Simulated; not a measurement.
C2H5BSi at 2 levels of theory: results, times and hardware

C2H5BSi (SMILES BC1=C[SiH2]1) has 9 atoms, and is taken here as neutral and with spin multiplicity 1. A run at the r²SCAN-D4/def2-SVP level (85 basis functions) needed 0.73 s, on 2 threads of an Intel Xeon Platinum 8488C (Sapphire Rapids). Every run below took under ten seconds.

Neighbour distances include: Si–C 1.83 to 1.94 Å, C–C 1.34 Å, B–C 1.47 Å, Si–H 1.45 to 1.46 Å. Single points, computed with an electronic-structure code. Hardware for each run: 2 threads of an Intel Xeon Platinum 8488C (Sapphire Rapids).

Method     Basis                    Energy (hartree)  Wall time  Notes
r²SCAN-D4  def2-SVP (85 functions)  −393.20719        0.73 s     no search from other starts
HF         STO-3G (29 functions)    −387.56203        0.10 s

No ratio is drawn from the two times, since the runs differ in settings.

The r²SCAN-D4/def2-SVP run was launched with:
    dft run input.yaml --threads 2 --pin off --max-ram 4350MiB --events-out events.jsonl --progress --plain --runs-dir runs

Times are wall-clock times, each measured once on a shared host, where other jobs can slow it. The program was a development build of December 2026, and later builds may differ in speed. Unless noted, its times include a search for a lower state from other starts. The results hold for the settings shown, and need not be converged.
